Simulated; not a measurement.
Timings for GaH2SO: PBE, CCSD(T) and more

GaH2SO has 5 atoms, and is taken here with a charge of −1 and with spin multiplicity 1. A run at the CCSD(T)/def2-TZVPPD level (179 basis functions) took 19 s, on 2 threads of an Intel Xeon 6975P-C (Granite Rapids). Every run below took under a minute.

Neighbour distances: Ga–S 2.48 Å, Ga–O 1.89 Å, S–H 1.34 Å, O–H 0.96 Å. Single points, computed with an electronic-structure code. Settings: def2-TZVPPD (179 functions). Each run used 2 threads of an Intel Xeon 6975P-C (Granite Rapids).

Method     Energy (hartree)  Correlation energy (hartree)  HOMO–LUMO gap (eV)  Wall time  Notes
PBE-D4     −2399.10485       –                             –                   1.2 s
r²SCAN-D4  −2399.56463       –                             –                   2.3 s
B3LYP-D4   −2399.72148       –                             –                   1.9 s
PBE0-D4    −2399.16764       –                             4.30                1.9 s
ωB97M-V    −2399.49127       –                             –                   4.6 s
CCSD(T)    −2397.65365       −0.70632                      –                   19 s       15 frozen orbitals

On like hardware and at like settings, r²SCAN-D4 took about 1.8 times as long as PBE-D4, ωB97M-V about 3.7 times and CCSD(T) about 15 times.

The CCSD(T) run was launched with:
    dft run in.yaml --threads 2 --pin off --events-out ev --progress --plain --max-ram 4352MiB

Each time is the wall time of a single run on a shared host, where other jobs can slow it. The program was a development build of December 2026, and later builds may differ in speed. Unless noted, its times include a search for a lower state from other starts. The results hold for the settings shown, and need not be converged.
